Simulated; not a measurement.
# The cost of calculations on Ba2W2Hg

The system is a crystal of composition Ba2W2Hg. A run at the r²SCAN level (5 atoms, 12×12×4 k mesh) took 2.3 min, on 1 thread of an Intel Xeon at 2.5 GHz (Skylake/Cascade Lake). Every run below took under ten minutes.

Cell: 5 atoms, space group P-6m2, edges of 4.304, 4.304 and 10.514 Å, angles of 90°, 90° and 120°, 33.74 Å³ per atom. Single points with forces and stress, run with an electronic-structure code. Settings: a 12×12×4 k mesh; no spin polarisation. Each one ran with 1 thread of an Intel Xeon at 2.5 GHz (Skylake/Cascade Lake).
- PBE (plane waves to 420 eV with PAW; also bands on a path, DOS, Bader charges, populations and fields on a grid): 5.9 min; no gap, pressure 0.0 GPa, largest force 0.005 eV/Å
- r²SCAN (plane waves to 500 eV with PAW): 2.3 min; no gap, pressure −0.9 GPa, largest force 0.102 eV/Å

No ratio is drawn from the two times, since the runs differ in settings.

The r²SCAN run was launched with `dft run input.yaml --threads 1 --pin off --max-ram 2560MiB --backend cpu --events-out ev --progress --plain --runs-dir out`.

Times are wall-clock times, each measured once on a host shared with other jobs, which makes it rough. The program was a development build of December 2026, and later builds may differ in speed. The results hold for the settings shown, and need not be converged.
